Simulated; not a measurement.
# The cost of calculations on GeSe4

GeSe4 has 5 atoms, and is taken here with a charge of −1 and with spin multiplicity 2. A run at the PBE0-D4/def2-TZVPD level (282 basis functions) took 28 s, on 4 threads of an Arm Neoverse V2. Every run below took under a minute.

Neighbour distances: Se–Se 2.28 to 2.38 Å, Ge–Se 2.37 Å. Single points, run with an electronic-structure code. Settings: def2-TZVPD (282 functions); unrestricted; no search from other starts. Hardware for each run: 4 threads of an Arm Neoverse V2.

| Method | Energy (hartree) | Wall time | Notes |
| --- | --- | --- | --- |
| PBE-D4 | −11681.67937 | 13 s | started from an earlier run |
| r²SCAN-D4 | −11683.35615 | 28 s | started from an earlier run |
| PBE0-D4 | −11682.01924 | 28 s |  |

No ratio to PBE-D4 is drawn for r²SCAN-D4 or PBE0-D4, because of different settings or a start from an earlier run. The highest filled level lies above zero in at least one run, where the extra charge is then held only by the finite basis.

The PBE0-D4 run was launched with `dft run in.yaml --threads 4 --pin off --events-out ev --progress --plain --max-ram 4787MiB`.

Each time is the wall time of a single run on a host shared with other jobs, which makes it rough. The program was a development build of December 2026, and later builds may differ in speed. The results hold for the settings shown, and need not be converged.
